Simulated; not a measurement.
# How long does CCSDT(Q) take for N2H2?

N2H2 has 4 atoms, and is taken here with a charge of +1 and with spin multiplicity 2. A run at the CCSDT(Q)/cc-pVTZ level (88 basis functions) finished in 17 s, on one NVIDIA H100 GPU and 2 threads of an AMD EPYC 7R13 (Zen 3). Every run below took under a minute.

Neighbour distances: N–N 1.26 Å, N–H 1.01 Å. Single points, computed with an electronic-structure code. Settings: cc-pVTZ (88 functions); unrestricted.

| Method | Energy (hartree) | Correlation energy (hartree) | Wall time | Hardware | Notes |
| --- | --- | --- | --- | --- | --- |
| PBE | −110.20227 | – | 1.1 s | 1 × NVIDIA H100 + 2 threads, AMD EPYC 7R13 (Zen 3) |  |
| B97M-V | −110.29431 | – | 1.3 s | 1 × NVIDIA H100 + 2 threads, AMD EPYC 7R13 (Zen 3) |  |
| r²SCAN | −110.26106 | – | 1.1 s | 1 × NVIDIA H100 + 2 threads, AMD EPYC 7R13 (Zen 3) |  |
| HF | −109.70522 | – | 1.1 s | 1 thread, AMD EPYC 7R13 (Zen 3) |  |
| B3LYP | −110.32014 | – | 1.4 s | 1 × NVIDIA H100 + 2 threads, AMD EPYC 7R13 (Zen 3) |  |
| PBE0 | −110.19156 | – | 1.6 s | 1 × NVIDIA H100 + 2 threads, AMD EPYC 7R13 (Zen 3) |  |
| ωB97M-V | −110.27767 | – | 1.5 s | 1 × NVIDIA H100 + 2 threads, AMD EPYC 7R13 (Zen 3) |  |
| B2PLYP | −110.24232 | – | 1.3 s | 1 × NVIDIA H100 + 2 threads, AMD EPYC 7R13 (Zen 3) | 2 frozen orbitals |
| RPA@PBE | −110.29685 | −0.62530 | 1.5 s | 1 × NVIDIA H100 + 2 threads, AMD EPYC 7R13 (Zen 3) | 2 frozen orbitals |
| CCSD(T) | −110.11609 | −0.41087 | 9.5 s | 1 × NVIDIA H100 + 2 threads, AMD EPYC 7R13 (Zen 3) | 2 frozen orbitals |
| CCSDT(Q) | −110.12011 | −0.41488 | 17 s | 1 × NVIDIA H100 + 2 threads, AMD EPYC 7R13 (Zen 3) | 2 frozen orbitals |

No ratio to PBE is drawn for the higher levels, because of searches for a lower state. ⟨S²⟩ of the unrestricted determinant reaches 1.18, against 0.75 for a pure spin state. CCSDT(Q) lies 4.02 millihartree below CCSD(T). The T1 diagnostic reaches 0.091, so coupled cluster is less dependable here than usual.

The CCSDT(Q) run was launched with `dft run in.yaml --threads 2 --pin off --events-out ev --progress --plain --max-ram 16896MiB --backend cuda --devices 0, --max-vram 18GiB`.

Each time is the wall time of a single run on a host shared with other jobs, which makes it rough. Other jobs may have used the GPU too. The times of the program are those of a development build of December 2026. Unless noted, its times include a search for a lower state from other starts. The results hold for the settings shown, and need not be converged.
